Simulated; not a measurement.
# Ti3O: results and run times by method

The system is a crystal of composition Ti3O. A relaxation of the atoms at the r²SCAN level (8 atoms, 12×12×8 k mesh) finished in 59 s, on 2 threads of an Intel Xeon 6975P-C (Granite Rapids). Every run below took under five minutes.

Starting cell: 8 atoms, space group P6_3/mcm, edges of 5.127, 5.127 and 4.911 Å, angles of 90°, 90° and 120°, 13.97 Å³ per atom. Relaxations of the atoms, run with an electronic-structure code. Settings: a 12×12×8 k mesh; no spin polarisation.

| Method | Basis | Gap (eV) | Wall time | Hardware |
| --- | --- | --- | --- | --- |
| PBE | PAW, 420 eV | none | 2.2 min | 2 threads, Intel Xeon at 2.5 GHz (Skylake/Cascade Lake) |
| PBEsol | PAW, 420 eV | none | 54 s | 2 threads, Intel Xeon Platinum 8488C (Sapphire Rapids) |
| r²SCAN | PAW, 500 eV | none | 59 s | 2 threads, Intel Xeon 6975P-C (Granite Rapids) |

No ratio to PBE is drawn for r²SCAN, since the runs differ in hardware and settings.

The r²SCAN run was launched with `dft run input.yaml --threads 2 --pin off --max-ram 5120MiB --backend cpu --events-out ev --progress --plain --runs-dir out`.

Times are wall-clock times, each measured once on a shared host, where other jobs can slow it. The program was a development build of December 2026, and later builds may differ in speed. Results belong to these settings; their convergence is not shown here.
